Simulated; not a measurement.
Na3Bi at 5 levels of theory: results, times and hardware

The system is a crystal of composition Na3Bi. A run at the HSE06 level (4 atoms, 4×4×4 k mesh) needed 55 s, on 2 threads of an Arm Neoverse V1. Every run below took under five minutes.

Cell: 4 atoms, space group Fm-3m, edges of 5.377 Å, angles of 60°, 27.48 Å³ per atom. Single points with forces and stress, run with an electronic-structure code. Settings: no spin polarisation. Each one ran with 2 threads of an Arm Neoverse V1.

Method  Basis        k mesh  Gap (eV)  Pressure (GPa)  Wall time  Notes
PBE     PAW, 420 eV  6×6×6   none      0.7             3.2 s      also bands on a path and fields on a grid
r²SCAN  PAW, 500 eV  6×6×6   0.25      0.0             5.0 s      also bands on a path
HSE06   PAW, 420 eV  4×4×4   0.13      0.1             55 s       also bands on a path
PBE0    PAW, 420 eV  4×4×4   0.67      0.1             31 s

No ratio to PBE is drawn for r²SCAN, HSE06 or PBE0, since the runs differ in settings.

The starting cell is the same as above. Relaxation of cell and atoms, computed with an electronic-structure code. Settings: plane waves to 420 eV with PAW; a 4×4×4 k mesh; no spin polarisation. HSE06 took 74 s on 2 threads of an Arm Neoverse V1. Result: relaxed volume 27.68 Å³/atom, gap 0.11 eV.

Starting cell: 4 atoms, space group Fm-3m, edges of 5.440 Å, angles of 60°, 28.47 Å³ per atom. Relaxations of cell and atoms, computed with an electronic-structure code. Settings: a 6×6×6 k mesh; no spin polarisation. Hardware for each run: 2 threads of an Arm Neoverse V1.

Method  Basis        Relaxed volume (Å³/atom)  Gap (eV)  Wall time  Notes
LDA     PAW, 420 eV  25.80                     none      5.0 s
r²SCAN  PAW, 500 eV  27.48                     0.25      16 s       also fields on a grid

No cost ratio is given, since the runs differ in settings.

The HSE06 (single point) run was launched with:
    dft run input.yaml --threads 2 --pin off --max-ram 2211MiB --backend cpu --events-out ev --progress --plain --runs-dir out

Each time is the wall time of a single run on a shared host, where other jobs can slow it. The times of the program are those of a development build of December 2026. Gaps are read on the k mesh, which can miss the band edges. Results belong to these settings; their convergence is not shown here.
